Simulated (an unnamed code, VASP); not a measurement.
ScAu2: results and run times by method

The system is a crystal of composition ScAu2. A run at the r²SCAN level (6 atoms, 8×8×8 k mesh) finished in 9.7 min in VASP, with 1 MPI rank on an AMD EPYC (Zen 5).

Starting cell: 6 atoms, space group Fd-3m, edges of 5.392 Å, angles of 60°, 18.47 Å³ per atom. Relaxation of cell and atoms, run with the unnamed code. Settings: plane waves to 420 eV with PAW; a 4×4×4 k mesh; no spin polarisation; PBE. Result: relaxed volume 19.79 Å³/atom, no gap.

Another cell: 6 atoms, space group Fd-3m, edges of 5.487 Å, angles of 60°, 19.47 Å³ per atom. Single point, computed with VASP 6.6.1. Settings: plane waves to 550 eV with PAW (Au, Sc_sv); an 8×8×8 k mesh; no spin polarisation. r²SCAN took 9.7 min with 1 MPI rank on an AMD EPYC (Zen 5). Result: no gap, pressure −0.5 GPa.

The time of r²SCAN includes a first step with PBE, which took 2.5 min.

Each step of the r²SCAN run was launched with:
    mpirun -np 1 vasp_std > vasp.out

Times are wall-clock times, each measured once on a shared host, where other jobs can slow it. The unnamed code was a development build of December 2026. Results belong to these settings; their convergence is not shown here.
